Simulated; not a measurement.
# The cost of calculations on AlSiH2Cl2

AlSiH2Cl2 (SMILES [SiH2+][Al]([Cl])[Cl]) has 6 atoms, and is taken here with a charge of +1 and with spin multiplicity 1. A run at the CCSD(T)/def2-TZVPP level (196 basis functions) took 50 s, on 2 threads of an Arm Neoverse V1.

Neighbour distances: Al–Cl 2.04 Å, Al–Si 2.50 Å, Si–H 1.48 Å. Single points, computed with an electronic-structure code. Settings: def2-TZVPP (196 functions). Hardware for each run: 2 threads of an Arm Neoverse V1.

| Method | Energy (hartree) | Correlation energy (hartree) | HOMO–LUMO gap (eV) | Wall time | Notes |
| --- | --- | --- | --- | --- | --- |
| PBE-D4 | −1452.71862 | – | – | 2.3 s |  |
| r²SCAN-D4 | −1453.26367 | – | – | 6.0 s |  |
| B3LYP-D4 | −1453.46042 | – | – | 3.8 s |  |
| PBE0-D4 | −1452.84296 | – | 4.40 | 4.2 s |  |
| ωB97M-V | −1453.29624 | – | – | 13 s |  |
| CCSD(T) | −1451.51856 | −0.61088 | – | 50 s | 20 frozen orbitals |

On like hardware and at like settings, r²SCAN-D4 took about 2.6 times as long as PBE-D4, ωB97M-V about 5.4 times and CCSD(T) about 21 times.

The CCSD(T) run was launched with `dft run in.yaml --threads 2 --pin off --events-out ev --progress --plain --max-ram 4352MiB`.

Each time is the wall time of a single run on a shared host, where other jobs can slow it. The times of the program are those of a development build of December 2026. Unless noted, its times include a search for a lower state from other starts. The results hold for the settings shown, and need not be converged.
